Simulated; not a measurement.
# Si2H2Cl2F: results and run times by method

Si2H2Cl2F (SMILES F[SiH2][Si+](Cl)Cl) has 7 atoms, and is taken here with a charge of +1 and with spin multiplicity 1. A run at the CCSD(T)/def2-SVP level (96 basis functions) needed 16 s, on 1 thread of an Intel Xeon at 2.5 GHz (Skylake/Cascade Lake). Every run below took under a minute.

Neighbour distances: Si–Cl 2.01 Å, Si–Si 2.42 Å, Si–F 1.62 Å, Si–H 1.49 Å. Single points, computed with an electronic-structure code. Each run used 1 thread of an Intel Xeon at 2.5 GHz (Skylake/Cascade Lake).

| Method | Basis | Energy (hartree) | Correlation energy (hartree) | HOMO–LUMO gap (eV) | Wall time | Notes |
| --- | --- | --- | --- | --- | --- | --- |
| PBE0 | def2-TZVPD (236 functions) | −1599.72750 | – | 5.79 | 38 s | also forces |
| MP2 | def2-TZVPP (227 functions) | −1598.26200 | −0.83168 | – | 21 s | 21 frozen orbitals |
| CCSD(T) | def2-SVP (96 functions) | −1597.44747 | −0.68423 | – | 16 s | 21 frozen orbitals |

No ratio to PBE0/def2-TZVPD is drawn for MP2/def2-TZVPP or CCSD(T)/def2-SVP, since the runs differ in settings.

Another geometry was used too. Neighbour distances: Si–Cl 1.96 to 1.97 Å, Si–Si 2.38 Å, Si–F 1.59 Å, Si–H 1.45 to 1.46 Å. Single point, computed with an electronic-structure code. Settings: def2-SVP (96 functions); no search from other starts. r²SCAN-D4 took 5.7 s on 1 thread of an Intel Xeon at 2.5 GHz (Skylake/Cascade Lake). Result: energy −1599.55480 hartree, HOMO–LUMO gap 4.16 eV.

The CCSD(T)/def2-SVP run was launched with `dft run input.yaml --threads 1 --pin off --max-ram 2610MiB --events-out events.jsonl --progress --plain --runs-dir runs`.

Each time is the wall time of a single run on a host shared with other jobs, which makes it rough. The times of the program are those of a development build of December 2026. Unless noted, its times include a search for a lower state from other starts. Results belong to these settings; their convergence is not shown here.
